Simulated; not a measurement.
Timings for C12H14CrN2O4S2: PBE, RPA@PBE and more

C12H14CrN2O4S2 has 35 atoms, and is taken here with a charge of −1 and with spin multiplicity 4, which need not be its ground state. A run at the RPA@PBE/def2-SVP level (389 basis functions) needed 6.0 s, on one NVIDIA H100 GPU and 4 threads of an AMD EPYC 7R13 (Zen 3), building on an earlier run.

Neighbour distances include: Cr–O 1.97 Å, Cr–N 1.96 Å, C–S 1.62 Å, C–O 1.27 Å. Single points, computed with an electronic-structure code. Settings: unrestricted. Each run used one NVIDIA H100 GPU and 4 threads of an AMD EPYC 7R13 (Zen 3).

Method         Basis                       Energy (hartree)  Correlation energy (hartree)  Wall time  Notes
PBE-D4         def2-SVP (389 functions)    −2714.70182       –                             4.3 s      no search from other starts; started from an earlier run
r²SCAN-D3(BJ)  def2-TZVP (761 functions)   −2717.14062       –                             7.5 s      density fitting; also forces
HF             6-31G (243 functions)       −2709.04122       –                             2.3 s      no search from other starts
B3LYP-D4       6-31G (243 functions)       −2716.98771       –                             3.4 s      no search from other starts
HSE06-D4       def2-TZVP (761 functions)   −2716.11201       –                             6.5 s      no search from other starts; density fitting; started from an earlier run
PBE0-D4        def2-SVP (389 functions)    −2714.78700       –                             4.5 s      no search from other starts; started from an earlier run
B2PLYP         def2-mTZVP (481 functions)  −2716.21271       –                             15 s       33 frozen orbitals; no search from other starts; density fitting; also forces
MP2            def2-SVP (389 functions)    −2711.67363       −3.16191                      6.0 s      33 frozen orbitals; no search from other starts; started from an earlier run
RPA@PBE        def2-SVP (389 functions)    −2713.21623       −5.03544                      6.0 s      33 frozen orbitals; no search from other starts; started from an earlier run

No ratio to PBE-D4/def2-SVP is drawn for the higher levels, because of different settings or a start from an earlier run.

The RPA@PBE/def2-SVP run was launched with:
    dft run in.yaml --threads 4 --pin off --events-out ev --progress --plain --max-ram 46080MiB --backend cuda --devices 0, --max-vram 37GiB

Each time is the wall time of a single run on a shared host, where other jobs can slow it. Other jobs may have used the GPU too. The times of the program are those of a development build of December 2026. Unless noted, its times include a search for a lower state from other starts. Results belong to these settings; their convergence is not shown here.
